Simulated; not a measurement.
# SnSbNHF at 2 levels of theory: results, times and hardware

SnSbNHF (SMILES [F][Sn]#[N+][SbH-]) has 5 atoms, and is taken here as neutral and with spin multiplicity 1. A run at the r²SCAN-D4/def2-SVP level (85 basis functions) needed 2.7 s, on 1 thread of an Intel Xeon Platinum 8259CL (Cascade Lake). Every run below took under ten seconds.

Neighbour distances: Sn–F 2.08 Å, Sb–N 1.84 Å, Sn–N 2.01 Å, Sb–H 1.79 Å. Single points, run with an electronic-structure code. Each run used 1 thread of an Intel Xeon Platinum 8259CL (Cascade Lake).

| Method | Basis | Energy (hartree) | HOMO–LUMO gap (eV) | Wall time | Notes |
| --- | --- | --- | --- | --- | --- |
| r²SCAN-D4 | def2-SVP (85 functions) | −609.70227 | 1.90 | 2.7 s | no search from other starts; core potential |
| HF | STO-3G (65 functions) | −12366.92324 | – | 2.6 s |  |

No cost ratio is given, since the runs differ in settings.

The r²SCAN-D4/def2-SVP run was launched with `dft run input.yaml --threads 1 --pin off --max-ram 2610MiB --events-out events.jsonl --progress --plain --runs-dir runs`.

Times are wall-clock times, each measured once on a host shared with other jobs, which makes it rough. The times of the program are those of a development build of December 2026. Unless noted, its times include a search for a lower state from other starts. The results hold for the settings shown, and need not be converged.
